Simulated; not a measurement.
# CH6OSiTe: results and run times by method

CH6OSiTe (SMILES O[SiH2]C[TeH]) has 10 atoms, and is taken here as neutral and with spin multiplicity 1. A run at the CCSD(T)/def2-TZVPP level (238 basis functions) finished in 2.3 min, on 4 threads of an Arm Neoverse V2. Every run below took under five minutes.

Neighbour distances include: C–Te 2.15 Å, Si–O 1.64 Å, Si–C 1.87 Å, Te–H 1.66 Å. Single points, computed with an electronic-structure code. Settings: core potential. Each one ran with 4 threads of an Arm Neoverse V2.

| Method | Basis | Energy (hartree) | Correlation energy (hartree) | HOMO–LUMO gap (eV) | Dipole (D) | Wall time | Notes |
| --- | --- | --- | --- | --- | --- | --- | --- |
| PBE-D4 | def2-TZVPP (238 functions) | −674.26799 | – | 3.63 | 1.34 | 2.1 s | also forces |
| r²SCAN-D4 | def2-TZVPP (238 functions) | −674.57813 | – | 4.06 | 1.30 | 4.1 s | also forces |
| PBE0-D4 | def2-TZVPP (238 functions) | −674.32365 | – | 5.48 | – | 2.4 s |  |
| ωB97M-V | def2-TZVPP (238 functions) | −674.45811 | – | 9.37 | 1.33 | 9.5 s | also forces |
| ωB97X-V | def2-TZVPP (238 functions) | −674.46238 | – | 9.68 | – | 6.5 s |  |
| B2PLYP | def2-TZVPP (238 functions) | −674.17465 | – | – | – | 4.5 s | 11 frozen orbitals |
| MP2 | def2-QZVPP (446 functions) | −673.49655 | −1.21473 | – | – | 15 s | 11 frozen orbitals |
| CCSD(T) | def2-TZVPP (238 functions) | −673.32042 | −1.05553 | – | – | 2.3 min | 11 frozen orbitals |

With matching settings and hardware, r²SCAN-D4/def2-TZVPP took about 1.9 times as long as PBE-D4/def2-TZVPP, and ωB97M-V/def2-TZVPP about 4.5 times. No ratio to PBE-D4/def2-TZVPP is drawn for the other higher levels, since the runs differ in settings.

The CCSD(T)/def2-TZVPP run was launched with `dft run in.yaml --threads 4 --pin off --events-out ev --progress --plain --max-ram 10444MiB`.

Times are wall-clock times, each measured once on a host shared with other jobs, which makes it rough. The program was a development build of December 2026, and later builds may differ in speed. Unless noted, its times include a search for a lower state from other starts. Results belong to these settings; their convergence is not shown here.
